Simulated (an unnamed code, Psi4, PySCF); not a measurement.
# How long does CCSD(T) take for BCl2?

BCl2 has 3 atoms, and is taken here as neutral and with spin multiplicity 2. A run at the CCSD(T)/def2-QZVPP level (197 basis functions) took 38 s in the unnamed code, on 4 threads of an Arm Neoverse N1.

Neighbour distances: B–Cl 1.72 Å. The geometry need not be a minimum. Single points, run with the unnamed code.

| Method | Basis | Energy (hartree) | Correlation energy (hartree) | Dipole (D) | Wall time | Hardware | Notes |
| --- | --- | --- | --- | --- | --- | --- | --- |
| PBE | cc-pVDZ (50 functions) | −944.84551 | – | – | 1.0 s | 1 thread, Intel Xeon Platinum 8488C (Sapphire Rapids) | unrestricted |
| B97M-V | cc-pVDZ (50 functions) | −945.03911 | – | – | 3.2 s | 1 thread, Intel Xeon Platinum 8488C (Sapphire Rapids) | unrestricted |
| r²SCAN | cc-pVDZ (50 functions) | −945.19008 | – | 0.34 | 2.3 s | 1 thread, Intel Xeon Platinum 8488C (Sapphire Rapids) | unrestricted; also forces |
| HF | cc-pVDZ (50 functions) | −943.71391 | – | – | 0.76 s | 1 thread, Intel Xeon Platinum 8488C (Sapphire Rapids) | unrestricted |
| B3LYP | cc-pVDZ (50 functions) | −945.29089 | – | – | 1.9 s | 1 thread, Intel Xeon Platinum 8488C (Sapphire Rapids) | unrestricted |
| BHLYP | cc-pVDZ (50 functions) | −945.25238 | – | – | 1.5 s | 1 thread, Intel Xeon Platinum 8488C (Sapphire Rapids) | unrestricted |
| ωB97M-V | cc-pVDZ (50 functions) | −945.20513 | – | 0.34 | 4.8 s | 1 thread, Intel Xeon Platinum 8488C (Sapphire Rapids) | unrestricted; also forces |
| B2PLYP | cc-pVDZ (50 functions) | −944.94147 | – | – | 1.8 s | 1 thread, Intel Xeon Platinum 8488C (Sapphire Rapids) | 11 frozen orbitals; unrestricted |
| MP2 | cc-pVDZ (50 functions) | −944.04220 | −0.32984 | – | 1.1 s | 1 thread, Intel Xeon Platinum 8488C (Sapphire Rapids) | 11 frozen orbitals; restricted open-shell; no search from other starts; also forces |
| RPA@PBE | cc-pVDZ (50 functions) | −944.22815 | −0.53769 | – | 1.3 s | 1 thread, Intel Xeon Platinum 8488C (Sapphire Rapids) | 11 frozen orbitals; unrestricted |
| MRCISD+Q(3,3) | cc-pVDZ (50 functions) | −944.07418 | – | – | 3.8 s | 1 thread, Arm Neoverse V1 | frozen core; restricted open-shell |
| CCSD | cc-pVDZ (50 functions) | −944.07011 | −0.35620 | – | 2.3 s | 1 thread, Intel Xeon Platinum 8488C (Sapphire Rapids) | 11 frozen orbitals; unrestricted |
| CCSD(T) | cc-pVDZ (50 functions) | −944.07979 | −0.36588 | – | 7.0 s | 1 thread, Intel Xeon Platinum 8488C (Sapphire Rapids) | 11 frozen orbitals; unrestricted; also forces |
| CCSD(T) | def2-TZVPP (115 functions) | −944.23950 | −0.50454 | – | 6.0 s | 1 × NVIDIA H100 + 2 threads, AMD EPYC 7R13 (Zen 3) | 11 frozen orbitals; unrestricted |
| CCSD(T) | def2-QZVPP (197 functions) | −944.31001 | −0.54872 | – | 38 s | 4 threads, Arm Neoverse N1 | 11 frozen orbitals; unrestricted |
| CCSDT(Q) | cc-pVDZ (50 functions) | −944.08142 | −0.36751 | – | 48 s | 1 thread, Intel Xeon Platinum 8488C (Sapphire Rapids) | 11 frozen orbitals; unrestricted |

No ratio to PBE/cc-pVDZ is drawn for the higher levels, because of different hardware or settings or searches for a lower state. CCSDT(Q)/cc-pVDZ lies 1.63 millihartree below CCSD(T)/cc-pVDZ.

Neighbour distances: B–Cl 1.72 Å. Single points, run with Psi4 1.11. Settings: def2-TZVP (105 functions); unrestricted.

| Method | Energy (hartree) | Correlation energy (hartree) | Dipole (D) | Hardware | Notes |
| --- | --- | --- | --- | --- | --- |
| PBE | −944.87336 | – | 0.44 | 1 thread, Intel Xeon 6975P-C (Granite Rapids) | also forces |
| TPSS | −945.33610 | – | 0.37 | 1 thread, Intel Xeon 6975P-C (Granite Rapids) | also forces |
| HF | −943.73493 | – | 0.02 | 1 thread, Intel Xeon Platinum 8259CL (Cascade Lake) | also forces |
| PBE0 | −944.95071 | – | 0.31 | 1 thread, Intel Xeon 6975P-C (Granite Rapids) | also forces |
| DSD-PBEP86 | −944.59981 | – | – | 1 thread, Intel Xeon Platinum 8259CL (Cascade Lake) | 11 frozen orbitals; density fitting for correlation |
| MP2 | −944.17519 | −0.44027 | – | 1 thread, Intel Xeon Platinum 8259CL (Cascade Lake) | 11 frozen orbitals |
| MP3 | −944.21199 | −0.47706 | – | 1 thread, Intel Xeon Platinum 8259CL (Cascade Lake) | 11 frozen orbitals |
| CCSD | −944.21165 | −0.47672 | – | 1 thread, Intel Xeon 6975P-C (Granite Rapids) | 11 frozen orbitals |

MP2 gives 92 % of the correlation energy of CCSD.

The geometry is the same as just above. Single points, computed with the unnamed code. Settings: unrestricted. Each run used 1 thread of an Arm Neoverse V1.

| Method | Basis | Energy (hartree) | Wall time | Notes |
| --- | --- | --- | --- | --- |
| PBE | def2-TZVP (105 functions) | −944.87336 | 7.2 s |  |
| full CI | STO-3G (23 functions) | −933.58505 | 0.62 s | 11 frozen orbitals |

No cost ratio is given, since the runs differ in settings.

Another geometry was used too. Neighbour distances: B–Cl 1.73 Å. Single points, computed with PySCF 2.14.0 (with in-house routines). Settings: def2-TZVP (105 functions); unrestricted; density fitting. Hardware for each run: 1 thread of an Arm Neoverse V1.

| Method | Energy (hartree) | Dipole (D) |
| --- | --- | --- |
| PBE-D3(BJ) | −944.87590 | 0.41 |
| r²SCAN-D3(BJ) | −945.21528 | 0.27 |
| HF | −943.73498 | 0.06 |
| HSE06 | −944.98977 | 0.28 |

The CCSD(T)/def2-QZVPP run was launched with `dft run in.yaml --threads 4 --pin off --events-out ev --progress --plain --max-ram 9574MiB`.

Times are wall-clock times, each measured once on a host shared with other jobs, which makes it rough. Other jobs may have used the GPU too. The unnamed code was a development build of December 2026, and later builds may differ in speed. Unless noted, its times include a search for a lower state from other starts. Results belong to these settings; their convergence is not shown here.
